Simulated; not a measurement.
# How long does PBE0 take for C18H18O4?

C18H18O4 has 40 atoms, and is taken here with a charge of −1 and with spin multiplicity 2. A run at the PBE0-D4/def2-TZVP level (790 basis functions) finished in 26 s, on one NVIDIA H100 GPU and 2 threads of an AMD EPYC 7R13 (Zen 3).

Neighbour distances: C–O 1.39 to 1.44 Å, C–C 1.39 to 1.52 Å, C–H 1.09 to 1.11 Å. Single points, computed with an electronic-structure code. Settings: def2-TZVP (790 functions); unrestricted; no search from other starts; density fitting. Each one ran with one NVIDIA H100 GPU and 2 threads of an AMD EPYC 7R13 (Zen 3).

| Method | Energy (hartree) | Wall time | Notes |
| --- | --- | --- | --- |
| PBE-D4 | −996.83377 | 17 s | started from an earlier run |
| PBE0-D4 | −996.88233 | 26 s |  |
| ωB97M-V | −997.61292 | 31 s | started from an earlier run |

No ratio to PBE-D4 is drawn for PBE0-D4 or ωB97M-V, because of different settings or a start from an earlier run. The highest filled level lies above zero in at least one run, where the extra charge is then held only by the finite basis.

The PBE0-D4 run was launched with `dft run in.yaml --threads 2 --pin off --events-out ev --progress --plain --max-ram 32768MiB --backend cuda --devices 0, --max-vram 18GiB`.

Each time is the wall time of a single run on a shared host, where other jobs can slow it. Other jobs may have used the GPU too. The times of the program are those of a development build of December 2026. Results belong to these settings; their convergence is not shown here.
